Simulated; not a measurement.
# AlNH3 at 12 levels of theory: results, times and hardware

AlNH3 has 5 atoms, and is taken here as neutral and with spin multiplicity 4, which need not be its ground state. A run at the CCSDT(Q)/cc-pVTZ level (106 basis functions) finished in 35 s, on one NVIDIA H100 GPU and 2 threads of an AMD EPYC 7R13 (Zen 3). Every run below took under a minute.

Neighbour distances: Al–N 1.74 Å, Al–H 1.58 Å, N–H 1.00 Å. Single points, run with an electronic-structure code. Settings: unrestricted.

| Method | Basis | Energy (hartree) | Correlation energy (hartree) | Dipole (D) | Wall time | Hardware | Notes |
| --- | --- | --- | --- | --- | --- | --- | --- |
| LDA | cc-pVTZ (106 functions) | −297.24025 | – | – | 12 s | 1 × NVIDIA H100 + 2 threads, AMD EPYC 7R13 (Zen 3) |  |
| PBE | cc-pVTZ (106 functions) | −298.57338 | – | – | 5.0 s | 1 × NVIDIA H100 + 2 threads, AMD EPYC 7R13 (Zen 3) |  |
| r²SCAN | cc-pVTZ (106 functions) | −298.72812 | – | 3.86 | 3.3 s | 1 × NVIDIA H100 + 2 threads, AMD EPYC 7R13 (Zen 3) | also forces |
| HF | cc-pVTZ (106 functions) | −297.95556 | – | – | 2.8 s | 1 thread, AMD EPYC 7R13 (Zen 3) |  |
| B3LYP | cc-pVTZ (106 functions) | −298.80353 | – | – | 3.8 s | 1 × NVIDIA H100 + 2 threads, AMD EPYC 7R13 (Zen 3) |  |
| PBE0 | cc-pVDZ (47 functions) | −298.56377 | – | 4.21 | 2.0 s | 1 thread, Arm Neoverse V1 | also forces |
| ωB97M-V | cc-pVTZ (106 functions) | −298.71693 | – | 4.65 | 8.5 s | 1 × NVIDIA H100 + 2 threads, AMD EPYC 7R13 (Zen 3) | also forces |
| B2PLYP | cc-pVTZ (106 functions) | −298.60369 | – | – | 6.5 s | 1 × NVIDIA H100 + 2 threads, AMD EPYC 7R13 (Zen 3) | 6 frozen orbitals |
| MP2 | def2-mTZVP (50 functions) | −298.09386 | −0.15196 | – | 2.2 s | 1 thread, Arm Neoverse V1 | 6 frozen orbitals; also forces |
| RPA@PBE | cc-pVTZ (106 functions) | −298.39847 | −0.49752 | – | 15 s | 1 × NVIDIA H100 + 2 threads, AMD EPYC 7R13 (Zen 3) | 6 frozen orbitals |
| CCSD(T) | cc-pVTZ (106 functions) | −298.22101 | −0.26544 | – | 21 s | 1 × NVIDIA H100 + 2 threads, AMD EPYC 7R13 (Zen 3) | 6 frozen orbitals; also forces |
| CCSDT(Q) | cc-pVTZ (106 functions) | −298.22383 | −0.26826 | – | 35 s | 1 × NVIDIA H100 + 2 threads, AMD EPYC 7R13 (Zen 3) | 6 frozen orbitals |

No ratio to PBE/cc-pVTZ is drawn for the higher levels, because of different hardware or settings or searches for a lower state. CCSDT(Q)/cc-pVTZ lies 2.82 millihartree below CCSD(T)/cc-pVTZ. The T1 diagnostic reaches 0.066, so coupled cluster is less dependable here than usual.

The CCSDT(Q)/cc-pVTZ run was launched with `dft run in.yaml --threads 2 --pin off --events-out ev --progress --plain --max-ram 16896MiB --backend cuda --devices 0, --max-vram 18GiB`.

Each time is the wall time of a single run on a shared host, where other jobs can slow it. Other jobs may have used the GPU too. The program was a development build of December 2026, and later builds may differ in speed. Unless noted, its times include a search for a lower state from other starts. The results hold for the settings shown, and need not be converged.
